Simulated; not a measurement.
# The cost of calculations on C2H8O2Zr

C2H8O2Zr has 13 atoms, and is taken here as neutral and with spin multiplicity 1. A run at the r²SCAN-D4/def2-SVP level (127 basis functions) needed 3.3 s, on 2 threads of an Arm Neoverse V1.

Neighbour distances include: Zr–O 1.90 Å, Zr–C 2.25 to 2.75 Å, C–O 1.40 Å, Zr–H 1.80 Å. Single points, run with an electronic-structure code. Each run used 2 threads of an Arm Neoverse V1.

| Method | Basis | Energy (hartree) | HOMO–LUMO gap (eV) | Wall time | Notes |
| --- | --- | --- | --- | --- | --- |
| r²SCAN-D4 | def2-SVP (127 functions) | −278.32170 | 4.66 | 3.3 s | no search from other starts; core potential |
| HF | STO-3G (55 functions) | −3730.51265 | – | 0.53 s |  |

No cost ratio is given, since the runs differ in settings.

The r²SCAN-D4/def2-SVP run was launched with `dft run input.yaml --threads 2 --pin off --max-ram 6090MiB --events-out events.jsonl --progress --plain --runs-dir runs`.

Times are wall-clock times, each measured once on a shared host, where other jobs can slow it. The program was a development build of December 2026, and later builds may differ in speed. Unless noted, its times include a search for a lower state from other starts. Results belong to these settings; their convergence is not shown here.
